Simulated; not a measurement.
# Timings for CH5ClTe: PBE, CCSD(T) and more

CH5ClTe (SMILES CCl.[TeH2]) has 8 atoms, and is taken here as neutral and with spin multiplicity 1. A run at the CCSD(T)/def2-TZVPPD level (232 basis functions) needed 3.1 min, on 4 threads of an Arm Neoverse N1. Every run below took under five minutes.

Neighbour distances: C–Cl 1.78 Å, Te–H 1.66 Å, C–H 1.09 Å. No bond of normal length joins CH3Cl and H2Te, which come within 2.77 Å. Single points, computed with an electronic-structure code. Settings: core potential. Hardware for each run: 4 threads of an Arm Neoverse N1.

| Method | Basis | Energy (hartree) | Correlation energy (hartree) | HOMO–LUMO gap (eV) | Wall time | Notes |
| --- | --- | --- | --- | --- | --- | --- |
| PBE-D4 | def2-TZVPPD (232 functions) | −769.09827 | – | – | 2.6 s |  |
| revPBE-D4 | def2-TZVPPD (232 functions) | −769.31697 | – | – | 2.9 s |  |
| B97M-V | def2-TZVPPD (232 functions) | −769.22374 | – | – | 14 s |  |
| r²SCAN-D4 | def2-TZVPPD (232 functions) | −769.39804 | – | – | 6.0 s |  |
| HSE06-D4 | def2-TZVPPD (232 functions) | −769.14960 | – | – | 4.3 s |  |
| PBE0-D4 | def2-TZVPPD (232 functions) | −769.16240 | – | 5.88 | 4.2 s |  |
| ωB97M-V | def2-TZVPPD (232 functions) | −769.26323 | – | – | 13 s |  |
| B2PLYP | def2-TZVPPD (232 functions) | −769.00385 | – | – | 8.5 s | 10 frozen orbitals |
| MP2 | def2-QZVPPD (398 functions) | −768.35853 | −1.04821 | – | 22 s | 10 frozen orbitals |
| CCSD(T) | def2-TZVPPD (232 functions) | −768.20008 | −0.90580 | – | 3.1 min | 10 frozen orbitals |

At the same numerical settings on the same kind of machine, ωB97M-V/def2-TZVPPD took about 4.9 times as long as PBE-D4/def2-TZVPPD, B2PLYP/def2-TZVPPD about 3.3 times and CCSD(T)/def2-TZVPPD about 74 times. No ratio to PBE-D4/def2-TZVPPD is drawn for MP2/def2-QZVPPD, since the runs differ in settings.

The CCSD(T)/def2-TZVPPD run was launched with `dft run in.yaml --threads 4 --pin off --events-out ev --progress --plain --max-ram 9574MiB`.

Times are wall-clock times, each measured once on a host shared with other jobs, which makes it rough. The times of the program are those of a development build of December 2026. Unless noted, its times include a search for a lower state from other starts. Results belong to these settings; their convergence is not shown here.
